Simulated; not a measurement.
# C3H7O2 at 2 levels of theory: results, times and hardware

C3H7O2 (SMILES C[CH+]OCO) has 12 atoms, and is taken here with a charge of +1 and with spin multiplicity 1. A run at the r²SCAN-D4/def2-SVP level (105 basis functions) needed 2.4 s, on 2 threads of an Intel Xeon at 2.5 GHz (Skylake/Cascade Lake).

Neighbour distances: C–O 1.25 to 1.48 Å, C–C 1.45 Å, O–H 0.97 Å, C–H 1.09 to 1.10 Å. Single points, run with an electronic-structure code. Hardware for each run: 2 threads of an Intel Xeon at 2.5 GHz (Skylake/Cascade Lake).

| Method | Basis | Energy (hartree) | Wall time | Notes |
| --- | --- | --- | --- | --- |
| r²SCAN-D4 | def2-SVP (105 functions) | −268.33091 | 2.4 s | no search from other starts |
| HF | STO-3G (32 functions) | −263.75270 | 0.43 s |  |

No cost ratio is given, since the runs differ in settings.

The r²SCAN-D4/def2-SVP run was launched with `dft run input.yaml --threads 2 --pin off --max-ram 4350MiB --events-out events.jsonl --progress --plain --runs-dir runs`.

Each time is the wall time of a single run on a host shared with other jobs, which makes it rough. The times of the program are those of a development build of December 2026. Unless noted, its times include a search for a lower state from other starts. Results belong to these settings; their convergence is not shown here.
